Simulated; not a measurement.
# SnH4O2: results and run times by method

SnH4O2 has 7 atoms, and is taken here as neutral and with spin multiplicity 1. A geometry optimisation at the PBE0-D4/def2-TZVP level (136 basis functions) needed 34 s, on 4 threads of an Arm Neoverse V1. Every run below took under a minute.

Neighbour distances at the start: Sn–O 1.97 to 1.99 Å, O–H 0.96 Å, H–H 0.71 Å. No bond of normal length joins SnH2O2 and H2, which come within 2.94 Å. Geometry optimisation, run with an electronic-structure code. Settings: def2-TZVP (136 functions); core potential. PBE0-D4 took 34 s on 4 threads of an Arm Neoverse V1. Result: energy −367.09633 hartree, dipole 2.58 D.

Neighbour distances at the start: Sn–O 2.02 to 2.04 Å, O–H 0.98 Å, H–H 0.72 Å. No bond of normal length joins SnH2O2 and H2, which come within 2.85 Å. Geometry optimisation, computed with an electronic-structure code. Settings: def2-SVP (74 functions); core potential. PBE-D4 took 43 s on 1 thread of an Arm Neoverse V2. Result: energy −366.88473 hartree, dipole 2.99 D.

The PBE0-D4/def2-TZVP run was launched with `dft run input.yaml --threads 4 --pin off --max-ram 5120MiB --backend cpu --events-out ev --progress --plain --runs-dir out`.

Each time is the wall time of a single run on a shared host, where other jobs can slow it. The program was a development build of December 2026, and later builds may differ in speed. Unless noted, its times include a search for a lower state from other starts. Results belong to these settings; their convergence is not shown here.
